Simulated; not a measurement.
AlNH3OF at 3 levels of theory: results, times and hardware

AlNH3OF (SMILES [F][AlH-]1[NH2+][O]1) has 7 atoms, and is taken here as neutral and with spin multiplicity 1. A run at the CCSD(T)/def2-TZVP level (148 basis functions) needed 11 s, on 1 thread of an AMD EPYC 9R45 (Zen 5). Every run below took under a minute.

Neighbour distances include: Al–F 1.67 Å, Al–O 1.78 Å, Al–N 1.97 Å, N–O 1.44 Å. Single points, computed with an electronic-structure code. Each one ran with 1 thread of an AMD EPYC 9R45 (Zen 5).

Method   Basis                       Energy (hartree)  Correlation energy (hartree)  HOMO–LUMO gap (eV)  Dipole (D)  Wall time  Notes
PBE0     def2-TZVPD (187 functions)  −473.88419        –                             8.03                3.38        2.3 s      also forces
CCSD(T)  def2-TZVP (148 functions)   −473.41384        −0.81703                      –                   –           11 s       8 frozen orbitals

No cost ratio is given, since the runs differ in settings.

Another geometry was used too. Neighbour distances include: Al–F 1.65 Å, Al–O 1.73 Å, Al–N 1.98 Å, N–O 1.47 Å. Single point, computed with an electronic-structure code. Settings: def2-SVP (75 functions); no search from other starts. r²SCAN-D4 took 0.64 s on 1 thread of an AMD EPYC 9R45 (Zen 5). Result: energy −473.72291 hartree, HOMO–LUMO gap 6.91 eV.

The CCSD(T)/def2-TZVP run was launched with:
    dft run input.yaml --threads 1 --pin off --max-ram 2610MiB --events-out events.jsonl --progress --plain --runs-dir runs

Each time is the wall time of a single run on a host shared with other jobs, which makes it rough. The program was a development build of December 2026, and later builds may differ in speed. Unless noted, its times include a search for a lower state from other starts. The results hold for the settings shown, and need not be converged.
